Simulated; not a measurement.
# Timings for PHTeO: HF and r²SCAN

PHTeO (SMILES O=[PH]=[Te]) has 4 atoms, and is taken here as neutral and with spin multiplicity 1. A run at the r²SCAN-D4/def2-SVP level (63 basis functions) needed 1.7 s, on 1 thread of an Arm Neoverse V1.

Neighbour distances: P–Te 2.30 Å, P–O 1.45 Å, P–H 1.41 Å. Single points, computed with an electronic-structure code. Each run used 1 thread of an Arm Neoverse V1.

| Method | Basis | Energy (hartree) | Wall time | Notes |
| --- | --- | --- | --- | --- |
| r²SCAN-D4 | def2-SVP (63 functions) | −685.06580 | 1.7 s | no search from other starts; core potential |
| HF | STO-3G (42 functions) | −6958.36250 | 0.42 s |  |

No cost ratio is given, since the runs differ in settings.

The r²SCAN-D4/def2-SVP run was launched with `dft run input.yaml --threads 1 --pin off --max-ram 2610MiB --events-out events.jsonl --progress --plain --runs-dir runs`.

Times are wall-clock times, each measured once on a shared host, where other jobs can slow it. The program was a development build of December 2026, and later builds may differ in speed. Unless noted, its times include a search for a lower state from other starts. The results hold for the settings shown, and need not be converged.
